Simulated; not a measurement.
# PdCu14 at 3 levels of theory: results, times and hardware

The system is a supercell of composition PdCu14. A run at the r²SCAN level (15 atoms, 4×4×4 k mesh) finished in 14 s, on 8 threads of an AMD EPYC 9R45 (Zen 5).

Cell: 15 atoms, edges of 6.288 Å, angles of 109.5°, 12.76 Å³ per atom. Single points with forces, run with an electronic-structure code. Settings: a 4×4×4 k mesh; no spin polarisation. Each one ran with 8 threads of an AMD EPYC 9R45 (Zen 5).

| Method | Basis | Gap (eV) | Largest force (eV/Å) | Wall time |
| --- | --- | --- | --- | --- |
| LDA | PAW (an earlier set), 420 eV | none | 0.162 | 9.1 s |
| PBEsol | PAW (an earlier set), 420 eV | none | 0.093 | 9.1 s |
| r²SCAN | PAW (an earlier set), 500 eV | none | 0.067 | 14 s |

No ratio to LDA is drawn for r²SCAN, since the runs differ in settings.

The r²SCAN run was launched with `dft run input.yaml --threads 8 --pin off --max-ram 18841MiB --backend cpu --events-out ev --progress --plain --runs-dir out`.

Times are wall-clock times, each measured once on a shared host, where other jobs can slow it. The times of the program are those of a development build of December 2026. The results hold for the settings shown, and need not be converged.
